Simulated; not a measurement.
# What HF and r²SCAN cost for LiBeB3H4

LiBeB3H4 has 9 atoms, and is taken here as neutral and with spin multiplicity 1. A run at the r²SCAN-D4/def2-SVP level (80 basis functions) took 1.7 s, on 2 threads of an Arm Neoverse V2.

Neighbour distances include: B–B 1.49 to 1.76 Å, Be–B 1.78 to 2.04 Å, Li–B 2.22 to 2.42 Å, Li–Be 2.54 Å. Single points, run with an electronic-structure code. Each one ran with 2 threads of an Arm Neoverse V2.
- r²SCAN-D4 (def2-SVP, 80 functions; no search from other starts): 1.7 s; energy −98.89477 hartree
- HF (STO-3G, 29 functions): 0.10 s; energy −97.01196 hartree

No ratio is drawn from the two times, since the runs differ in settings.

The r²SCAN-D4/def2-SVP run was launched with `dft run input.yaml --threads 2 --pin off --max-ram 4350MiB --events-out events.jsonl --progress --plain --runs-dir runs`.

Each time is the wall time of a single run on a shared host, where other jobs can slow it. The program was a development build of December 2026, and later builds may differ in speed. Unless noted, its times include a search for a lower state from other starts. The results hold for the settings shown, and need not be converged.
